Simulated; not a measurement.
# What HF and r²SCAN cost for CH4Si2

CH4Si2 (SMILES C1[SiH][SiH+]1) has 7 atoms, and is taken here with a charge of +1 and with spin multiplicity 2. A run at the r²SCAN-D4/def2-SVP level (70 basis functions) took 1.4 s, on 2 threads of an Intel Xeon 6975P-C (Granite Rapids). Every run below took under ten seconds.

Neighbour distances: Si–Si 2.40 Å, Si–C 1.93 Å, Si–H 1.49 Å, C–H 1.09 Å. Single points, run with an electronic-structure code. Settings: unrestricted. Each one ran with 2 threads of an Intel Xeon 6975P-C (Granite Rapids).
- r²SCAN-D4 (def2-SVP, 70 functions; no search from other starts): 1.4 s; energy −618.77194 hartree
- HF (STO-3G, 27 functions): 0.18 s; energy −610.58947 hartree

No cost ratio is given, since the runs differ in settings.

The r²SCAN-D4/def2-SVP run was launched with `dft run input.yaml --threads 2 --pin off --max-ram 4350MiB --events-out events.jsonl --progress --plain --runs-dir runs`.

Times are wall-clock times, each measured once on a host shared with other jobs, which makes it rough. The program was a development build of December 2026, and later builds may differ in speed. Unless noted, its times include a search for a lower state from other starts. The results hold for the settings shown, and need not be converged.
